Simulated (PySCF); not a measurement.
# What HCTH407 and PBE0 cost for C9H6

C9H6 (SMILES C#CC#CC=CC#CC) has 15 atoms, and is taken here as neutral and with spin multiplicity 1. An NMR calculation at the PBE0/pcSseg-1 level (183 basis functions) finished in 24 s in PySCF, on 1 thread of an Arm Neoverse V2. Every run below took under a minute.

Neighbour distances: C–C 1.20 to 1.44 Å, C–H 1.05 to 1.09 Å. NMR calculations, run with PySCF 2.14.0 (with in-house routines). Settings: pcSseg-1 (183 functions); density fitting. Each one ran with 1 thread of an Arm Neoverse V2.

| Method | Mean C shielding (ppm) | Mean H shielding (ppm) | HOMO–LUMO gap (eV) | Wall time | Notes |
| --- | --- | --- | --- | --- | --- |
| HCTH407 | 99.4 | 28.11 | 2.86 | 27 s |  |
| PBE0 | 98.9 | 28.14 | 4.51 | 24 s | also field gradients and a triplet excitation |

No cost ratio is given, since the runs differ in settings.

Times are wall-clock times, each measured once on a host shared with other jobs, which makes it rough. Results belong to these settings; their convergence is not shown here.
